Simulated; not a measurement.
HfNH2: results and run times by method

HfNH2 has 4 atoms, and is taken here as neutral and with spin multiplicity 6, which need not be its ground state. A run at the RPA@PBE/def2-SVP level (56 basis functions) finished in 16 s, on 1 thread of an Arm Neoverse V2. Every run below took under a minute.

Neighbour distances: Hf–N 2.02 Å, N–H 1.01 Å. Single points, run with an electronic-structure code. Settings: def2-SVP (56 functions); unrestricted; core potential. Hardware for each run: 1 thread of an Arm Neoverse V2.

Method   Energy (hartree)  Correlation energy (hartree)  Dipole (D)  Wall time  Notes
PBE      −103.58458        –                             –           15 s
r²SCAN   −103.63001        –                             4.70        33 s       also forces
HF       −102.81845        –                             –           5.0 s
B3LYP    −103.64422        –                             –           20 s
r²SCAN0  −103.58250        –                             –           16 s
r²SCANh  −103.61082        –                             –           38 s
B2PLYP   −103.38463        –                             –           9.0 s      5 frozen orbitals
MP2      −102.98725        −0.16880                      –           14 s       5 frozen orbitals
RPA@PBE  −103.15094        −0.35780                      –           16 s       5 frozen orbitals

No ratio to PBE is drawn for the higher levels, because of different settings or searches for a lower state.

The RPA@PBE run was launched with:
    dft run in.yaml --threads 1 --pin off --events-out ev --progress --plain --max-ram 2393MiB

Times are wall-clock times, each measured once on a host shared with other jobs, which makes it rough. The times of the program are those of a development build of December 2026. Unless noted, its times include a search for a lower state from other starts. The results hold for the settings shown, and need not be converged.
